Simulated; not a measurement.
# What HF and r²SCAN cost for CH3FS

CH3FS (SMILES F.[H][C-]=[S+][H]) has 6 atoms, and is taken here as neutral and with spin multiplicity 1. A run at the r²SCAN-D4/def2-SVP level (61 basis functions) needed 0.56 s, on 1 thread of an Intel Xeon 6975P-C (Granite Rapids). Every run below took under ten seconds.

Neighbour distances: C–S 1.63 Å, S–H 1.36 Å, F–H 0.99 Å, C–H 1.09 Å. No bond of normal length joins CH2S and HF, which come within 1.64 Å. Single points, run with an electronic-structure code. Hardware for each run: 1 thread of an Intel Xeon 6975P-C (Granite Rapids).
- r²SCAN-D4 (def2-SVP, 61 functions; no search from other starts): 0.56 s; energy −537.50951 hartree
- HF (STO-3G, 22 functions): 0.08 s; energy −530.16889 hartree

No ratio is drawn from the two times, since the runs differ in settings.

The r²SCAN-D4/def2-SVP run was launched with `dft run input.yaml --threads 1 --pin off --max-ram 2610MiB --events-out events.jsonl --progress --plain --runs-dir runs`.

Times are wall-clock times, each measured once on a shared host, where other jobs can slow it. The program was a development build of December 2026, and later builds may differ in speed. Unless noted, its times include a search for a lower state from other starts. Results belong to these settings; their convergence is not shown here.
